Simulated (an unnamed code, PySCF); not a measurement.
C5H7FS: results and run times by method

C5H7FS (SMILES FCC1CC=CS1) has 14 atoms, and is taken here as neutral and with spin multiplicity 1. A run at the CCSD(T)/def2-SVP level (137 basis functions) took 26 s in the unnamed code, on 4 threads of an Arm Neoverse V1.

Neighbour distances: C–S 1.77 to 1.85 Å, C–F 1.39 Å, C–C 1.34 to 1.54 Å, C–H 1.09 to 1.11 Å. Single points, computed with the unnamed code. Hardware for each run: 4 threads of an Arm Neoverse V1.

Method   Basis                       Energy (hartree)  Correlation energy (hartree)  Wall time  Notes
MP2      def2-TZVPP (326 functions)  −691.73143        −1.24718                      10 s       11 frozen orbitals
CCSD(T)  def2-SVP (137 functions)    −691.09528        −1.08872                      26 s       11 frozen orbitals

No ratio is drawn from the two times, since the runs differ in settings.

Another geometry was used too. Neighbour distances: C–S 1.75 to 1.84 Å, C–F 1.37 Å, C–C 1.32 to 1.53 Å, C–H 1.07 to 1.10 Å. TDDFT calculation with polarisability, run with PySCF 2.14.0 (with in-house routines). Settings: def2-SVPD (206 functions); density fitting; PBE0 (1 singlet and 2 triplets). Result: lowest singlet excitation 4.82 eV, HOMO–LUMO gap 6.15 eV.

Another geometry was used too. Neighbour distances: C–S 1.75 to 1.84 Å, C–F 1.37 Å, C–C 1.32 to 1.53 Å, C–H 1.07 to 1.09 Å. Single point, run with the unnamed code. Settings: def2-SVP (137 functions); no search from other starts. r²SCAN-D4 took 2.0 s on 4 threads of an Arm Neoverse V1. Result: energy −692.22330 hartree.

The CCSD(T)/def2-SVP run was launched with:
    dft run input.yaml --threads 4 --pin off --max-ram 7830MiB --events-out events.jsonl --progress --plain --runs-dir runs

Times are wall-clock times, each measured once on a host shared with other jobs, which makes it rough. The times of the unnamed code are those of a development build of December 2026. Unless noted, its times include a search for a lower state from other starts. Results belong to these settings; their convergence is not shown here.
